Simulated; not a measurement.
How long does r²SCAN take for Al16SbO23?

The system is a supercell of composition Al16SbO23. A run at the r²SCAN level (40 atoms, 3×3×3 k mesh) took 4.3 min, on 4 threads of an Arm Neoverse V1.

Starting cell: 40 atoms, edges of 6.999 Å, angles of 85.7°, 8.50 Å³ per atom. Relaxation of the atoms, computed with an electronic-structure code. Further output: populations and field gradients. Settings: plane waves to 420 eV with PAW; a 3×3×3 k mesh; spin-polarised. PBE took 9.0 min on 4 threads of an Arm Neoverse V1. Result: gap 0.55 eV, net moment 1.00 μB.

Cell: 40 atoms, edges of 6.999 Å, angles of 85.7°, 8.50 Å³ per atom. Its atoms' positions may differ from those above. Single point with forces, stress, populations and field gradients, computed with an electronic-structure code. Settings: plane waves to 500 eV with PAW; a 3×3×3 k mesh; spin-polarised. r²SCAN took 4.3 min on 4 threads of an Arm Neoverse V1. Result: gap 1.10 eV, pressure 21.5 GPa, largest force 0.261 eV/Å, net moment 1.00 μB.

The r²SCAN run was launched with:
    dft run input.yaml --threads 4 --pin off --max-ram 8192MiB --backend cpu --events-out ev --progress --plain --runs-dir out

Times are wall-clock times, each measured once on a host shared with other jobs, which makes it rough. The program was a development build of December 2026, and later builds may differ in speed. With spin, its times can include a search for a lower state. Gaps lie between the cell's highest filled and lowest empty level on the k mesh. The results hold for the settings shown, and need not be converged.
